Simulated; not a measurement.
# The cost of calculations on TaW7N8

The system is a crystal of composition TaW7N8. A relaxation of cell and atoms at the r²SCAN level (16 atoms, 6×6×6 k mesh) needed 2.8 min, on 2 threads of an Intel Xeon 6975P-C (Granite Rapids). Every run below took under ten minutes.

Starting cell: 16 atoms, space group P-6m2, edges of 5.775, 5.728 and 5.728 Å, angles of 120°, 90° and 90°, 10.26 Å³ per atom. Relaxation of cell and atoms, run with an electronic-structure code. Settings: plane waves to 500 eV with PAW; a 6×6×6 k mesh; no spin polarisation. r²SCAN took 2.8 min on 2 threads of an Intel Xeon 6975P-C (Granite Rapids). Result: relaxed volume 10.26 Å³/atom, no gap.

Starting cell: 16 atoms, space group P-6m2, edges of 5.746, 5.707 and 5.707 Å, angles of 120°, 90° and 90°, 10.13 Å³ per atom. Relaxation of cell and atoms, run with an electronic-structure code. Settings: plane waves to 420 eV with PAW; a 6×6×6 k mesh; no spin polarisation. PBEsol took 6.3 min on 2 threads of an AMD EPYC 7R43 (Zen 3). Result: relaxed volume 10.13 Å³/atom, no gap.

The r²SCAN run was launched with `dft run input.yaml --threads 2 --pin off --max-ram 5120MiB --backend cpu --events-out ev --progress --plain --runs-dir out`.

Times are wall-clock times, each measured once on a host shared with other jobs, which makes it rough. The program was a development build of December 2026, and later builds may differ in speed. Results belong to these settings; their convergence is not shown here.
